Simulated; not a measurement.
# LiPNH: results and run times by method

LiPNH (SMILES [Li][P]=N) has 4 atoms, and is taken here as neutral and with spin multiplicity 1. A run at the r²SCAN-D4/def2-SVP level (46 basis functions) needed 0.78 s, on 1 thread of an Intel Xeon Platinum 8488C (Sapphire Rapids). Every run below took under ten seconds.

Neighbour distances: P–N 1.56 Å, Li–P 2.33 Å, N–H 1.02 Å. Single points, computed with an electronic-structure code. Each run used 1 thread of an Intel Xeon Platinum 8488C (Sapphire Rapids).

| Method | Basis | Energy (hartree) | Wall time | Notes |
| --- | --- | --- | --- | --- |
| r²SCAN-D4 | def2-SVP (46 functions) | −403.94140 | 0.78 s | no search from other starts |
| HF | STO-3G (20 functions) | −398.48579 | 0.10 s |  |

No ratio is drawn from the two times, since the runs differ in settings.

The r²SCAN-D4/def2-SVP run was launched with `dft run input.yaml --threads 1 --pin off --max-ram 2610MiB --events-out events.jsonl --progress --plain --runs-dir runs`.

Times are wall-clock times, each measured once on a host shared with other jobs, which makes it rough. The times of the program are those of a development build of December 2026. Unless noted, its times include a search for a lower state from other starts. Results belong to these settings; their convergence is not shown here.
